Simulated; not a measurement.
# Timings for MnAs3NH4S6: PBE and r²SCAN

The system is a crystal of composition MnAs3NH4S6. A run at the r²SCAN level (15 atoms, 5×5×5 k mesh) finished in 7.7 min, on 1 thread of an Arm Neoverse V1.

Cell: 15 atoms, space group R3, edges of 6.421 Å, angles of 91.4°, 17.63 Å³ per atom. Single points with forces, stress, populations and field gradients, computed with an electronic-structure code. Settings: a 5×5×5 k mesh; spin-polarised. Each one ran with 1 thread of an Arm Neoverse V1.

| Method | Basis | Gap (eV) | Pressure (GPa) | Largest force (eV/Å) | Net moment (μB) | Wall time | Notes |
| --- | --- | --- | --- | --- | --- | --- | --- |
| PBE+U | PAW, 420 eV | 1.88 | 2.0 | 0.381 | 5.00 | 3.7 min | U = 3.9 eV on Mn |
| r²SCAN | PAW, 500 eV | 1.74 | −0.2 | 0.410 | 5.00 | 7.7 min | also fields on a grid |

No cost ratio is given, since the runs differ in settings.

The r²SCAN run was launched with `dft run input.yaml --threads 1 --pin off --max-ram 3072MiB --backend cpu --events-out ev --progress --plain --runs-dir out`.

Times are wall-clock times, each measured once on a shared host, where other jobs can slow it. The program was a development build of December 2026, and later builds may differ in speed. With spin, its times can include a search for a lower state. Gaps are read on the k mesh, which can miss the band edges. Results belong to these settings; their convergence is not shown here.
